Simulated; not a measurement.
# The cost of calculations on Si2Te

Si2Te has 3 atoms, and is taken here as neutral and with spin multiplicity 1. A run at the CCSD(T)/def2-TZVPP level (134 basis functions) needed 11 s, on 2 threads of an AMD EPYC 7R13 (Zen 3), building on an earlier run.

Neighbour distances: Si–Te 2.30 Å, Si–Si 2.22 Å. Single points, computed with an electronic-structure code. Settings: no search from other starts; core potential; started from an earlier run. Hardware for each run: 2 threads of an AMD EPYC 7R13 (Zen 3).
- LDA (def2-TZVP, 124 functions): 1.9 s; energy −844.26505 hartree
- PBE-D4 (def2-TZVP, 124 functions; also forces): 3.9 s; energy −846.65944 hartree, dipole 0.20 D
- r²SCAN-D4 (def2-TZVP, 124 functions): 8.0 s; energy −846.99386 hartree
- B3LYP-D4 (def2-TZVP, 124 functions): 6.5 s; energy −847.07729 hartree, HOMO–LUMO gap 0.84 eV
- PBE0-D4 (def2-TZVP, 124 functions): 9.0 s; energy −846.71434 hartree, HOMO–LUMO gap 1.13 eV
- CCSD(T) (def2-TZVPP, 134 functions; 14 frozen orbitals): 11 s; energy −845.46969 hartree, correlation energy −0.67911 hartree

No ratio to PBE-D4/def2-TZVP is drawn for the higher levels, since the runs differ in settings.

The CCSD(T)/def2-TZVPP run was launched with `dft run in.yaml --threads 2 --pin off --events-out ev --progress --plain --max-ram 32768MiB --backend cpu`.

Times are wall-clock times, each measured once on a shared host, where other jobs can slow it. The times of the program are those of a development build of December 2026. Results belong to these settings; their convergence is not shown here.
